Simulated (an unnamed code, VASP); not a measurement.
# Al15BO24 at 3 levels of theory: results, times and hardware

The system is a supercell of composition Al15BO24. A run at the HSE06 level (40 atoms, 1×1×1 shifted k mesh) took 18 s in the unnamed code, on one NVIDIA H100 GPU and 4 threads of an AMD EPYC 7R13 (Zen 3).

Cell: 40 atoms, edges of 5.139, 10.279 and 10.279 Å, angles of 55.3°, 8.56 Å³ per atom. Single points with forces, populations and analysis of states, run with the unnamed code. Settings: a 1×1×1 shifted k mesh; no spin polarisation; symmetry off.

| Method | Basis | Gap (eV) | Largest force (eV/Å) | Wall time | Hardware |
| --- | --- | --- | --- | --- | --- |
| r²SCAN | PAW, 500 eV | 6.97 | 0.138 | 14 s | 4 threads, AMD EPYC 7R13 (Zen 3) |
| HSE06 | PAW, 420 eV | 8.11 | 0.268 | 18 s | 1 × NVIDIA H100 + 4 threads, AMD EPYC 7R13 (Zen 3) |

No cost ratio is given, since the runs differ in hardware and settings.

Another structure of this composition: 40 atoms, edges of 6.999 Å, angles of 85.7°, 8.50 Å³ per atom. Single point with forces, stress and populations, run with VASP 6.6.1. Settings: plane waves to 520 eV with PAW (Al, B, O); a 3×3×3 k mesh; spin-polarised; PBE. Result: gap 5.54 eV, pressure 6.3 GPa, largest force 0.094 eV/Å.

The HSE06 run was launched with `dft run in.yaml --threads 4 --pin off --max-ram 61750MiB --runs-dir r --events-out ev --progress --plain --backend cuda --devices 0, --max-vram 37GiB`.

Times are wall-clock times, each measured once on a host shared with other jobs, which makes it rough. Other jobs may have used the GPU too. The unnamed code was a development build of December 2026, and later builds may differ in speed. Gaps lie between the cell's highest filled and lowest empty level on the k mesh. The 1×1×1 mesh is coarse, and a denser one would cost more. Results belong to these settings; their convergence is not shown here.
